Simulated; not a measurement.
Timings for C2H4Zn: r²SCAN50 and MP2

C2H4Zn has 7 atoms, and is taken here with a charge of −1 and with spin multiplicity 2. A run at the MP2/def2-TZVP level (134 basis functions) finished in 23 s, on 2 threads of an Arm Neoverse V1. Every run below took under a minute.

Neighbour distances: C–C 1.32 Å, C–H 1.08 Å. No bond of normal length joins C2H4 and Zn, which come within 3.64 Å. Single points, computed with an electronic-structure code. Settings: unrestricted. Hardware for each run: 2 threads of an Arm Neoverse V1.

Method       Basis                       Energy (hartree)  Correlation energy (hartree)  Wall time  Notes
r²SCAN50-D4  def2-TZVPP (182 functions)  −1857.82083       –                             26 s       density fitting
MP2          def2-TZVP (134 functions)   −1856.80497       −0.98507                      23 s       7 frozen orbitals; also forces

No cost ratio is given, since the runs differ in settings.

The MP2/def2-TZVP run was launched with:
    dft run in.yaml --threads 2 --pin off --events-out ev --progress --plain --max-ram 4352MiB

Times are wall-clock times, each measured once on a shared host, where other jobs can slow it. The program was a development build of December 2026, and later builds may differ in speed. Unless noted, its times include a search for a lower state from other starts. Results belong to these settings; their convergence is not shown here.
